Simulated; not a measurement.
# Y32N31F: results and run times by method

The system is a supercell of composition Y32N31F. A run at the HSE06 level (64 atoms, 1×1×1 shifted k mesh) took 17 s, on one NVIDIA GB200 GPU and 8 threads of an Arm Neoverse V2. Every run below took under a minute.

Cell: 64 atoms, edges of 9.713 Å, angles of 90°, 14.32 Å³ per atom. Single point with forces, populations and analysis of states, computed with an electronic-structure code. Settings: plane waves to 420 eV with PAW; a 1×1×1 shifted k mesh; no spin polarisation; symmetry off. HSE06 took 17 s on one NVIDIA GB200 GPU and 8 threads of an Arm Neoverse V2. Result: gap 0.31 eV, largest force 0.107 eV/Å.

At one k point in this cell, the results of HSE06 may be off.

Starting cell: 64 atoms, edges of 9.713 Å, angles of 90°, 14.32 Å³ per atom. Its atoms' positions may differ from those above. Relaxation of the atoms, computed with an electronic-structure code. Further output: populations. Settings: plane waves to 420 eV with PAW; a 1×1×1 shifted k mesh; no spin polarisation; symmetry off. PBEsol took 5.2 s on one NVIDIA GB200 GPU and 8 threads of an Arm Neoverse V2. Result: gap 0.08 eV.

The HSE06 run was launched with `dft run in.yaml --threads 8 --pin off --max-ram 118750MiB --runs-dir r --events-out ev --progress --plain --backend cuda --devices 0, --max-vram 170GiB`.

Times are wall-clock times, each measured once on a shared host, where other jobs can slow it. Other jobs may have used the GPU too. The times of the program are those of a development build of December 2026. Gaps lie between the cell's highest filled and lowest empty level on the k mesh. The results hold for the settings shown, and need not be converged.
